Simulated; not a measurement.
# How long does RPA@PBE take for CuF4?

CuF4 has 5 atoms, and is taken here with a charge of −1 and with spin multiplicity 3, which need not be its ground state. A run at the RPA@PBE/def2-TZVPD level (208 basis functions) took 7.5 s, on 4 threads of an Arm Neoverse V1, building on an earlier run. Every run below took under a minute.

Neighbour distances: Cu–F 1.82 to 1.83 Å. Single points, computed with an electronic-structure code. Settings: def2-TZVPD (208 functions); unrestricted; no search from other starts; started from an earlier run. Each one ran with 4 threads of an Arm Neoverse V1.

| Method | Energy (hartree) | Correlation energy (hartree) | Wall time | Notes |
| --- | --- | --- | --- | --- |
| BLYP-D4 | −2040.26439 | – | 3.9 s |  |
| PBE-D4 | −2039.56344 | – | 3.2 s |  |
| r²SCAN-D4 | −2040.01154 | – | 7.0 s |  |
| HF | −2036.94577 | – | 11 s |  |
| PBE0-D4 | −2039.52816 | – | 14 s |  |
| r²SCANh-D4 | −2039.95675 | – | 9.0 s |  |
| PBE-QIDH | −2039.17331 | – | 12 s | 13 frozen orbitals |
| RPA@PBE | −2038.88942 | −2.14075 | 7.5 s | 13 frozen orbitals |

No ratio to PBE-D4 is drawn for the higher levels, because of a start from an earlier run.

The RPA@PBE run was launched with `dft run in.yaml --threads 4 --pin off --events-out ev --progress --plain --max-ram 3916MiB`.

Times are wall-clock times, each measured once on a host shared with other jobs, which makes it rough. The times of the program are those of a development build of December 2026. Results belong to these settings; their convergence is not shown here.
